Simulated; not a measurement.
# InSi2H4Cl at 2 levels of theory: results, times and hardware

InSi2H4Cl has 8 atoms, and is taken here as neutral and with spin multiplicity 1. A run at the r²SCAN-D4/def2-SVP level (100 basis functions) took 1.1 s, on 2 threads of an Intel Xeon 6975P-C (Granite Rapids).

Neighbour distances: In–Cl 2.63 Å, In–Si 2.70 to 2.80 Å, Si–Cl 2.37 Å, Si–H 1.49 to 1.52 Å. Single points, computed with an electronic-structure code. Each run used 2 threads of an Intel Xeon 6975P-C (Granite Rapids).
- r²SCAN-D4 (def2-SVP, 100 functions; no search from other starts; core potential): 1.1 s; energy −1231.36372 hartree, HOMO–LUMO gap 2.00 eV
- HF (STO-3G, 58 functions): 0.38 s; energy −6710.94098 hartree

No ratio is drawn from the two times, since the runs differ in settings.

The r²SCAN-D4/def2-SVP run was launched with `dft run input.yaml --threads 2 --pin off --max-ram 4350MiB --events-out events.jsonl --progress --plain --runs-dir runs`.

Times are wall-clock times, each measured once on a host shared with other jobs, which makes it rough. The times of the program are those of a development build of December 2026. Unless noted, its times include a search for a lower state from other starts. Results belong to these settings; their convergence is not shown here.
